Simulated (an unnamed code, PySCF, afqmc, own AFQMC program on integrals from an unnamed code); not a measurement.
HfO2 at 13 levels of theory: results, times and hardware

HfO2 has 3 atoms, and is taken here as neutral and with spin multiplicity 3, which need not be its ground state. A run at the CCSDT(Q)/def2-SVP level (60 basis functions) finished in 47 s in the unnamed code, on one NVIDIA H100 GPU and 2 threads of an AMD EPYC 7R13 (Zen 3).

Neighbour distances: Hf–O 1.82 Å. Single points, run with the unnamed code. Settings: def2-SVP (60 functions); unrestricted; core potential.

Method    Energy (hartree)  Correlation energy (hartree)  Dipole (D)  Wall time  Hardware                                            Notes
BLYP      −198.30279        –                             –           12 s       1 thread, AMD EPYC 7R13 (Zen 3)
PBE       −198.19878        –                             –           10 s       1 thread, AMD EPYC 7R13 (Zen 3)
r²SCAN    −198.26496        –                             5.04        4.8 s      1 thread, AMD EPYC 7R13 (Zen 3)                     also forces
HF        −197.02841        –                             –           3.9 s      1 thread, AMD EPYC 7R13 (Zen 3)
B3LYP     −198.32701        –                             –           2.7 s      1 thread, AMD EPYC 7R13 (Zen 3)
PBE0      −198.13193        –                             5.13        3.2 s      1 thread, AMD EPYC 7R13 (Zen 3)                     also forces
ωB97M-V   −198.17039        –                             5.22        15 s       1 thread, AMD EPYC 7R13 (Zen 3)                     also forces
B2PLYP    −198.01288        –                             –           7.0 s      1 thread, AMD EPYC 7R13 (Zen 3)                     6 frozen orbitals
RPA@PBE   −197.67530        −0.72220                      –           13 s       1 thread, AMD EPYC 7R13 (Zen 3)                     6 frozen orbitals
CCSD(T)   −197.49781        −0.46940                      –           34 s       1 thread, AMD EPYC 7R13 (Zen 3)                     6 frozen orbitals; also forces
CCSDT(Q)  −197.50362        −0.47521                      –           47 s       1 × NVIDIA H100 + 2 threads, AMD EPYC 7R13 (Zen 3)  6 frozen orbitals

No ratio to PBE is drawn for the higher levels, because of different hardware or settings or searches for a lower state. ⟨S²⟩ of the unrestricted determinant reaches 2.24, against 2.00 for a pure spin state. CCSDT(Q) lies 5.81 millihartree below CCSD(T). The T1 diagnostic reaches 0.059, so coupled cluster is less dependable here than usual.

Another geometry was used too. Neighbour distances: Hf–O 1.78 Å. The geometry need not be a minimum. Single point, computed with afqmc (an in-house AFQMC program). Settings: def2-TZVP (102 functions); unrestricted; 16 correlated electrons; integrals made beforehand. AFQMC/CISD (phaseless, with the CISD trial state; statistical error 0.38 millihartree) result: energy −197.80343 hartree.

Neighbour distances: Hf–O 1.78 Å. Single point with forces, run with PySCF 2.14.0. Settings: def2-TZVPP (118 functions); unrestricted; core potential. MP2 (2 frozen orbitals) result: energy −197.97636 hartree, correlation energy −0.73969 hartree.

⟨S²⟩ of the unrestricted determinant reaches 2.19, against 2.00 for a pure spin state.

The CCSDT(Q)/def2-SVP run was launched with:
    dft run in.yaml --threads 2 --pin off --events-out ev --progress --plain --max-ram 24576MiB --backend cuda --devices 0, --max-vram 18GiB

Each time is the wall time of a single run on a shared host, where other jobs can slow it. Other jobs may have used the GPU too. The unnamed code was a development build of December 2026, and later builds may differ in speed. Unless noted, its times include a search for a lower state from other starts. Results belong to these settings; their convergence is not shown here.
